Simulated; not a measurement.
# The cost of calculations on CH3ClFGa

CH3ClFGa has 7 atoms, and is taken here as neutral and with spin multiplicity 1. A run at the CCSD(T)/def2-TZVP level (165 basis functions) needed 56 s, on 2 threads of an Arm Neoverse V1. Every run below took under a minute.

Neighbour distances: Ga–C 2.15 Å, C–Cl 1.82 Å, F–H 0.96 Å, C–H 1.10 Å. No bond of normal length joins CH2ClGa and HF, which come within 1.92 Å. Single points, computed with an electronic-structure code. Each run used 2 threads of an Arm Neoverse V1.

| Method | Basis | Energy (hartree) | Correlation energy (hartree) | HOMO–LUMO gap (eV) | Dipole (D) | Wall time | Notes |
| --- | --- | --- | --- | --- | --- | --- | --- |
| PBE0 | def2-TZVPD (204 functions) | −2524.32703 | – | 4.60 | 1.22 | 7.5 s | also forces |
| CCSD(T) | def2-TZVP (165 functions) | −2522.74569 | −0.89243 | – | – | 56 s | 16 frozen orbitals |

No cost ratio is given, since the runs differ in settings.

The CCSD(T)/def2-TZVP run was launched with `dft run input.yaml --threads 2 --pin off --max-ram 4350MiB --events-out events.jsonl --progress --plain --runs-dir runs`.

Times are wall-clock times, each measured once on a shared host, where other jobs can slow it. The times of the program are those of a development build of December 2026. Unless noted, its times include a search for a lower state from other starts. Results belong to these settings; their convergence is not shown here.
